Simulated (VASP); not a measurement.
# What PBE and HSE06 cost for AcBi

The system is a crystal of composition AcBi. A run at the HSE06 level (2 atoms, 6×6×6 k mesh) took 67 min in VASP, with 1 MPI rank on an Intel Xeon.

Cell: 2 atoms, space group Fm-3m, edges of 4.881 Å, angles of 60°, 41.10 Å³ per atom. Single points, computed with VASP 6.6.1. Settings: no spin polarisation. Hardware for each run: 1 MPI rank on an Intel Xeon.

| Method | Basis | k mesh | Gap (eV) | Pressure (GPa) | Wall time | Notes |
| --- | --- | --- | --- | --- | --- | --- |
| PBE | PAW (Ac, Bi_d), 500 eV | 6×6×6 | none | −0.1 | 22 s |  |
| r²SCAN | PAW (Ac, Bi_d), 800 eV | 8×8×8 | – | 0.0 | 7.2 min |  |
| HSE06 | PAW (Ac, Bi_d), 400 eV | 6×6×6 | – | −0.6 | 67 min | also fields on a grid |

No ratio to PBE is drawn for r²SCAN or HSE06, since the runs differ in settings. The times of r²SCAN and HSE06 include a first step with PBE, which took 96 s and 12 s.

Each step of the HSE06 run was launched with `mpirun -np 1 vasp_std > vasp.out`.

Each time is the wall time of a single run on a host shared with other jobs, which makes it rough. The results hold for the settings shown, and need not be converged.
